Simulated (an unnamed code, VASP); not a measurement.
# The cost of calculations on Si12HO24

The system is a supercell of composition Si12HO24. A run at the HSE06 level (37 atoms, 1×1×1 shifted k mesh) finished in 21 s in the unnamed code, on 8 threads of an Intel Xeon 6975P-C (Granite Rapids).

Cell: 37 atoms, edges of 7.454, 7.454 and 10.042 Å, angles of 70.3°, 70.3° and 71.4°, 13.00 Å³ per atom. Single points with forces, run with the unnamed code. Settings: spin-polarised; total moment held. Each run used 8 threads of an Intel Xeon 6975P-C (Granite Rapids).

| Method | Basis | k mesh | Gap (eV) | Largest force (eV/Å) | Net moment (μB) | Wall time |
| --- | --- | --- | --- | --- | --- | --- |
| LDA | PAW (an earlier set), 420 eV | 1×1×1 shifted | 2.43 | 0.339 | 1.00 | 1.6 s |
| PBE | PAW (an earlier set), 420 eV | 2×2×2 shifted | 3.53 | 0.008 | 1.00 | 5.4 s |
| r²SCAN | PAW (an earlier set), 500 eV | 1×1×1 shifted | 4.14 | 0.285 | 1.00 | 4.5 s |
| HSE06 | PAW (an earlier set), 420 eV | 1×1×1 shifted | 5.36 | 0.353 | 1.00 | 21 s |

No ratio to PBE is drawn for r²SCAN or HSE06, since the runs differ in settings. From LDA to HSE06 the gap goes from 2.43 to 5.36 eV.

Cell: 37 atoms, edges of 7.454, 7.454 and 10.042 Å, angles of 70.3°, 70.3° and 71.4°, 13.00 Å³ per atom. Its atoms' positions may differ from those above. Single points with forces, stress and populations, run with VASP 6.6.1. Settings: a 1×1×1 k mesh; spin-polarised; total moment held.

| Method | Basis | Pressure (GPa) | Largest force (eV/Å) | Net moment (μB) | Notes |
| --- | --- | --- | --- | --- | --- |
| PBE | PAW (H, O, Si), 520 eV | 0.3 | 0.018 | 1.00 | also fields on a grid |
| r²SCANh | PAW (H, O, Si), 580 eV | −6.4 | 0.395 | 1.00 | PRECFOCK = Fast |

The HSE06 run was launched with `dft run input.yaml --threads 8 --pin off --max-ram 18841MiB --backend cpu --events-out ev --progress --plain --runs-dir out`.

Times are wall-clock times, each measured once on a host shared with other jobs, which makes it rough. The unnamed code was a development build of December 2026, and later builds may differ in speed. With spin, its times can include a search for a lower state. Gaps lie between the cell's highest filled and lowest empty level on the k mesh. The 1×1×1 mesh is coarse, and a denser one would cost more. Results belong to these settings; their convergence is not shown here.
